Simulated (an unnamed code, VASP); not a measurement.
# What r²SCAN cost for NaInH4

The system is a crystal of composition NaInH4. A relaxation of cell and atoms at the r²SCAN+rVV10 level (6 atoms, 6×6×6 k mesh) needed 29 min in VASP, with 1 MPI rank on an Intel Xeon.

Starting cell: 6 atoms, space group I-42m, edges of 4.865 Å, angles of 95.2°, 117° and 117°, 14.12 Å³ per atom. Relaxation of cell and atoms, computed with VASP 6.6.1. Settings: plane waves to 550 eV with PAW (H, In_d, Na_pv); a 6×6×6 k mesh; no spin polarisation. r²SCAN+rVV10 took 29 min with 1 MPI rank on an Intel Xeon. Result: relaxed volume 14.03 Å³/atom, gap 4.22 eV.

The time of r²SCAN+rVV10 includes a first relaxation with PBE, which took 6.9 min.

Starting cell: 12 atoms, space group P1, edges of 4.903, 9.891 and 4.915 Å, angles of 95.1°, 117.1° and 118°, 14.42 Å³ per atom. Relaxation of cell and atoms, run with the unnamed code. Settings: plane waves to 420 eV with PAW; a 6×6×6 k mesh; no spin polarisation; PBEsol. Result: relaxed volume 14.14 Å³/atom, gap 3.55 eV.

Each step of the r²SCAN+rVV10 run was launched with `mpirun -np 1 vasp_std > vasp.out`.

Each time is the wall time of a single run on a host shared with other jobs, which makes it rough. The unnamed code was a development build of December 2026. Gaps are read on the k mesh, which can miss the band edges. The results hold for the settings shown, and need not be converged.
